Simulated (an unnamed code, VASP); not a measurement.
# Mn3Br: results and run times by method

The system is a crystal of composition Mn3Br. A run at the r²SCAN level (4 atoms, 8×8×8 k mesh) needed 2.6 min in VASP, with 1 MPI rank on an Intel Xeon.

Starting cell: 4 atoms, space group Pm-3m, edges of 4.428 Å, angles of 90°, 21.70 Å³ per atom. Relaxation of cell and atoms, computed with the unnamed code. Further output: populations. Settings: plane waves to 420 eV with PAW; a 4×4×4 k mesh; spin-polarised; PBE. Result: relaxed volume 25.10 Å³/atom, no gap, net moment 10.33 μB.

Another cell: 4 atoms, space group Pm-3m, edges of 4.093 Å, angles of 90°, 17.14 Å³ per atom. Single point, run with VASP 6.6.1. Settings: plane waves to 550 eV with PAW (Br, Mn_pv); an 8×8×8 k mesh; no spin polarisation. r²SCAN took 2.6 min with 1 MPI rank on an Intel Xeon. Result: no gap, pressure −26.1 GPa.

The time of r²SCAN includes a first step with PBE, which took 31 s.

Each step of the r²SCAN run was launched with `mpirun -np 1 vasp_std > vasp.out`.

Each time is the wall time of a single run on a host shared with other jobs, which makes it rough. The results hold for the settings shown, and need not be converged.
